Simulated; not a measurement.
# What PBE and r²SCAN cost for TaH

The system is a crystal of composition TaH. A run at the r²SCAN level (4 atoms, 12×12×8 k mesh) finished in 14 s, on 1 thread of an AMD EPYC 7R43 (Zen 3).

Cell: 4 atoms, space group Cccm, edges of 2.987, 2.987 and 4.880 Å, angles of 90°, 90° and 108.1°, 10.35 Å³ per atom. Single points with forces and stress, run with an electronic-structure code. Settings: a 12×12×8 k mesh; no spin polarisation. Each run used 1 thread of an AMD EPYC 7R43 (Zen 3).

| Method | Basis | Gap (eV) | Pressure (GPa) | Wall time | Notes |
| --- | --- | --- | --- | --- | --- |
| PBE | PAW, 420 eV | none | 0.0 | 76 s | also bands on a path, DOS, Bader charges and populations |
| r²SCAN | PAW, 500 eV | none | −3.2 | 14 s |  |

No cost ratio is given, since the runs differ in settings.

The r²SCAN run was launched with `dft run input.yaml --threads 1 --pin off --max-ram 2560MiB --backend cpu --events-out ev --progress --plain --runs-dir out`.

Each time is the wall time of a single run on a host shared with other jobs, which makes it rough. The times of the program are those of a development build of December 2026. The results hold for the settings shown, and need not be converged.
